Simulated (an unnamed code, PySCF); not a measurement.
# How long does CCSD(T) take for B2H3OF?

B2H3OF (SMILES BOBF) has 7 atoms, and is taken here as neutral and with spin multiplicity 1. A run at the CCSD(T)/def2-TZVPP level (166 basis functions) needed 28 s in the unnamed code, on 2 threads of an Arm Neoverse V1.

Neighbour distances: B–F 1.32 Å, B–O 1.36 Å, B–H 1.19 to 1.20 Å. Single points, computed with the unnamed code. Hardware for each run: 2 threads of an Arm Neoverse V1.

| Method | Basis | Energy (hartree) | Correlation energy (hartree) | HOMO–LUMO gap (eV) | Dipole (D) | Wall time | Notes |
| --- | --- | --- | --- | --- | --- | --- | --- |
| LDA | def2-TZVPP (166 functions) | −225.02880 | – | 4.91 | – | 0.85 s |  |
| revPBE-D4 | def2-TZVPP (166 functions) | −226.71992 | – | 5.26 | – | 1.4 s |  |
| B97M-V | def2-TZVPP (166 functions) | −226.75352 | – | 5.96 | – | 6.0 s |  |
| r²SCAN-D4 | def2-TZVPP (166 functions) | −226.67692 | – | 5.95 | 1.04 | 3.1 s | also forces |
| HSE06-D4 | def2-TZVPP (166 functions) | −226.52999 | – | 6.97 | – | 1.9 s |  |
| LC-ωPBE | def2-TZVPP (166 functions) | −226.64779 | – | 12.96 | – | 1.7 s |  |
| PBE0-D4 | def2-TZVPP (166 functions) | −226.54128 | – | 7.76 | – | 1.8 s |  |
| B2PLYP | def2-TZVPP (166 functions) | −226.64375 | – | – | – | 3.0 s | 4 frozen orbitals |
| MP2 | def2-QZVPP (318 functions) | −226.40165 | −0.73214 | – | – | 9.5 s | 4 frozen orbitals |
| RPA@PBE | def2-TZVPP (166 functions) | −226.69771 | −1.08313 | – | – | 3.2 s | 4 frozen orbitals |
| CCSD(T) | def2-TZVPP (166 functions) | −226.37867 | −0.72019 | – | – | 28 s | 4 frozen orbitals |

At the same numerical settings on the same kind of machine, B2PLYP/def2-TZVPP took about 2.1 times as long as revPBE-D4/def2-TZVPP, RPA@PBE/def2-TZVPP about 2.3 times and CCSD(T)/def2-TZVPP about 20 times. No ratio to revPBE-D4/def2-TZVPP is drawn for r²SCAN-D4/def2-TZVPP or MP2/def2-QZVPP, since the runs differ in settings.

Another geometry was used too. Neighbour distances: B–F 1.32 Å, B–O 1.33 to 1.34 Å, B–H 1.20 to 1.21 Å. NMR calculations, computed with PySCF 2.14.0 (with in-house routines). Settings: pcSseg-2 (186 functions); density fitting. Each one ran with 1 thread of an Arm Neoverse N1.

| Method | Mean H shielding (ppm) | HOMO–LUMO gap (eV) |
| --- | --- | --- |
| PBE | 25.85 | 5.46 |
| B3LYP | 26.28 | 7.46 |

The CCSD(T)/def2-TZVPP run was launched with `dft run in.yaml --threads 2 --pin off --events-out ev --progress --plain --max-ram 4352MiB`.

Times are wall-clock times, each measured once on a shared host, where other jobs can slow it. The times of the unnamed code are those of a development build of December 2026. Unless noted, its times include a search for a lower state from other starts. Results belong to these settings; their convergence is not shown here.
